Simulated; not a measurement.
C5H3NOSe: results and run times by method

C5H3NOSe (SMILES C#Cc1nc[se]c1O) has 11 atoms, and is taken here as neutral and with spin multiplicity 1. A run at the r²SCAN-D4/def2-SVP level (145 basis functions) needed 2.4 s, on 4 threads of an Arm Neoverse V1.

Neighbour distances include: C–Se 1.86 to 1.91 Å, C–O 1.35 Å, C–N 1.27 to 1.36 Å, C–C 1.20 to 1.41 Å. Single points, run with an electronic-structure code. Hardware for each run: 4 threads of an Arm Neoverse V1.

Method     Basis                     Energy (hartree)  Wall time  Notes
r²SCAN-D4  def2-SVP (145 functions)  −2723.05847       2.4 s      no search from other starts
HF         STO-3G (56 functions)     −2689.78006       0.30 s

No ratio is drawn from the two times, since the runs differ in settings.

The r²SCAN-D4/def2-SVP run was launched with:
    dft run input.yaml --threads 4 --pin off --max-ram 7830MiB --events-out events.jsonl --progress --plain --runs-dir runs

Each time is the wall time of a single run on a shared host, where other jobs can slow it. The times of the program are those of a development build of December 2026. Unless noted, its times include a search for a lower state from other starts. The results hold for the settings shown, and need not be converged.
